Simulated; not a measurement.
How long does CCSD(T) take for CH3MgNa?

CH3MgNa (SMILES [CH3][Mg][Na]) has 6 atoms, and is taken here as neutral and with spin multiplicity 1. A run at the CCSD(T)/def2-TZVPP level (137 basis functions) took 22 s, on 2 threads of an Arm Neoverse V1. Every run below took under a minute.

Neighbour distances: Na–Mg 3.02 Å, Mg–C 2.11 Å, C–H 1.10 Å. Single points, computed with an electronic-structure code. Each run used 2 threads of an Arm Neoverse V1.

Method   Basis                       Energy (hartree)  Correlation energy (hartree)  HOMO–LUMO gap (eV)  Dipole (D)  Wall time  Notes
PBE0     def2-TZVPD (134 functions)  −402.02228        –                             3.00                5.53        2.3 s      also forces
CCSD(T)  def2-TZVPP (137 functions)  −401.67820        −0.60461                      –                   –           22 s       3 frozen orbitals

No ratio is drawn from the two times, since the runs differ in settings.

Another geometry was used too. Neighbour distances: Na–Mg 2.76 Å, Mg–C 2.18 Å, C–H 1.10 Å. Single point, computed with an electronic-structure code. Settings: def2-SVP (62 functions); no search from other starts. r²SCAN-D4 took 1.0 s on 2 threads of an Arm Neoverse V1. Result: energy −402.01211 hartree.

The CCSD(T)/def2-TZVPP run was launched with:
    dft run input.yaml --threads 2 --pin off --max-ram 4350MiB --events-out events.jsonl --progress --plain --runs-dir runs

Each time is the wall time of a single run on a host shared with other jobs, which makes it rough. The program was a development build of December 2026, and later builds may differ in speed. Unless noted, its times include a search for a lower state from other starts. Results belong to these settings; their convergence is not shown here.
